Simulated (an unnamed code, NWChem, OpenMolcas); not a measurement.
# How long does CCSD(T) take for CH5AlOSi?

CH5AlOSi has 9 atoms, and is taken here with a charge of +1 and with spin multiplicity 2. A run at the CCSD(T)/def2-SVP level (89 basis functions) took 55 s in the unnamed code, on 1 thread of an Intel Xeon 6975P-C (Granite Rapids).

Neighbour distances include: Al–Si 2.42 Å, Si–O 1.68 Å, Al–C 2.00 Å, C–O 1.45 Å. Single points, computed with the unnamed code. Settings: def2-SVP (89 functions); unrestricted. Each run used 1 thread of an Intel Xeon 6975P-C (Granite Rapids).

| Method | Energy (hartree) | Correlation energy (hartree) | Wall time | Notes |
| --- | --- | --- | --- | --- |
| PBE | −647.22176 | – | 23 s |  |
| SVWN5 | −644.51376 | – | 8.1 s |  |
| r²SCAN | −647.52576 | – | 27 s |  |
| HF | −645.89462 | – | 12 s |  |
| HSE06 | −647.25765 | – | 19 s |  |
| PBE0 | −647.27563 | – | 15 s |  |
| ωB97M-V | −647.54887 | – | 1.9 min |  |
| B2PLYP | −647.27713 | – | 22 s | 12 frozen orbitals |
| MP2 | −646.35117 | −0.45655 | 11 s | 12 frozen orbitals |
| RPA@PBE0 | −646.58620 | −0.71676 | 28 s | 12 frozen orbitals |
| CCSD(T) | −646.41104 | −0.51642 | 55 s | 12 frozen orbitals |

No ratio to PBE is drawn for the higher levels, because of different settings or searches for a lower state. MP2 gives 88 % of the correlation energy of CCSD(T).

The geometry is the same as above. Single points, run with OpenMolcas 26.06. Settings: def2-SVP (89 functions). Each run used 1 thread of an Arm Neoverse N1.

| Method | Energy (hartree) | Notes |
| --- | --- | --- |
| PBE | −647.22166 | unrestricted |
| r²SCAN | −647.52578 | unrestricted |
| HF | −645.89462 | unrestricted |
| PBE0 | −647.27563 | unrestricted |
| CCSD(T) | −646.41102 | 12 frozen orbitals; restricted open-shell |

The geometry is the same as above. Single points, run with NWChem 7.3.0. Settings: def2-SVP (89 functions); unrestricted. Each run used 1 thread of an Intel Xeon 6975P-C (Granite Rapids).

| Method | Energy (hartree) | Correlation energy (hartree) | Notes |
| --- | --- | --- | --- |
| PBE | −647.22166 | – |  |
| HF | −645.89462 | – |  |
| PBE0 | −647.27563 | – |  |
| MP2 | −646.35117 | −0.45655 | 12 frozen orbitals |

The CCSD(T) (unnamed code) run was launched with `dft run run.yaml --threads 1 --pin off --max-ram 3480MiB --events-out events.jsonl --progress --plain --runs-dir runs`.

Each time is the wall time of a single run on a shared host, where other jobs can slow it. The unnamed code was a development build of December 2026, and later builds may differ in speed. Unless noted, its times include a search for a lower state from other starts. The results hold for the settings shown, and need not be converged.
